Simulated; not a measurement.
# The cost of calculations on CH5BCl2O

CH5BCl2O has 10 atoms, and is taken here as neutral and with spin multiplicity 1. A geometry optimisation at the r²SCAN-D4/6-31G* level (93 basis functions) finished in 24 s, on 2 threads of an AMD EPYC 9R45 (Zen 5). Every run below took under a minute.

Neighbour distances at the start include: B–Cl 1.75 to 1.77 Å, C–O 1.43 Å, B–O 1.37 Å, C–H 1.09 to 1.10 Å. No bond of normal length joins CH3BCl2O and H2, which come within 2.22 Å. Geometry optimisation, run with an electronic-structure code. Settings: 6-31G* (93 functions). r²SCAN-D4 took 24 s on 2 threads of an AMD EPYC 9R45 (Zen 5). Result: energy −1061.50891 hartree, dipole 2.71 D.

Neighbour distances at the start include: B–Cl 1.76 to 1.77 Å, C–O 1.44 Å, B–O 1.38 Å, C–H 1.10 Å. No bond of normal length joins CH3BCl2O and H2, which come within 2.22 Å. Geometry optimisation, computed with an electronic-structure code. Settings: 6-31G* (93 functions). PBE-D4 took 15 s on 2 threads of an Intel Xeon 6975P-C (Granite Rapids). Result: energy −1061.09556 hartree, dipole 2.64 D.

The r²SCAN-D4 run was launched with `dft run input.yaml --threads 2 --pin off --max-ram 3072MiB --backend cpu --events-out ev --progress --plain --runs-dir out`.

Times are wall-clock times, each measured once on a host shared with other jobs, which makes it rough. The program was a development build of December 2026, and later builds may differ in speed. Unless noted, its times include a search for a lower state from other starts. The results hold for the settings shown, and need not be converged.
